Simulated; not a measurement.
# LiInH2OCl: results and run times by method

LiInH2OCl has 6 atoms, and is taken here with a charge of +1 and with spin multiplicity 1. A run at the CCSD(T)/def2-TZVP level (144 basis functions) finished in 56 s, on 1 thread of an Arm Neoverse V1. Every run below took under a minute.

Neighbour distances: In–Cl 2.64 Å, Li–Cl 2.17 Å, Li–O 1.84 Å, O–H 0.97 Å. Single points, run with an electronic-structure code. Settings: core potential. Each one ran with 1 thread of an Arm Neoverse V1.

| Method | Basis | Energy (hartree) | Correlation energy (hartree) | HOMO–LUMO gap (eV) | Wall time | Notes |
| --- | --- | --- | --- | --- | --- | --- |
| PBE0 | def2-TZVPD (177 functions) | −734.03348 | – | 6.37 | 9.6 s | also forces |
| CCSD(T) | def2-TZVP (144 functions) | −732.99556 | −0.77640 | – | 56 s | 10 frozen orbitals |

No ratio is drawn from the two times, since the runs differ in settings.

Another geometry was used too. Neighbour distances: In–Cl 2.51 Å, Li–Cl 2.11 Å, Li–O 1.79 Å, O–H 0.97 Å. Single point, computed with an electronic-structure code. Settings: def2-SVP (77 functions); no search from other starts; core potential. r²SCAN-D4 took 2.2 s on 1 thread of an Arm Neoverse V1. Result: energy −734.02102 hartree.

The CCSD(T)/def2-TZVP run was launched with `dft run input.yaml --threads 1 --pin off --max-ram 2610MiB --events-out events.jsonl --progress --plain --runs-dir runs`.

Each time is the wall time of a single run on a shared host, where other jobs can slow it. The program was a development build of December 2026, and later builds may differ in speed. Unless noted, its times include a search for a lower state from other starts. The results hold for the settings shown, and need not be converged.
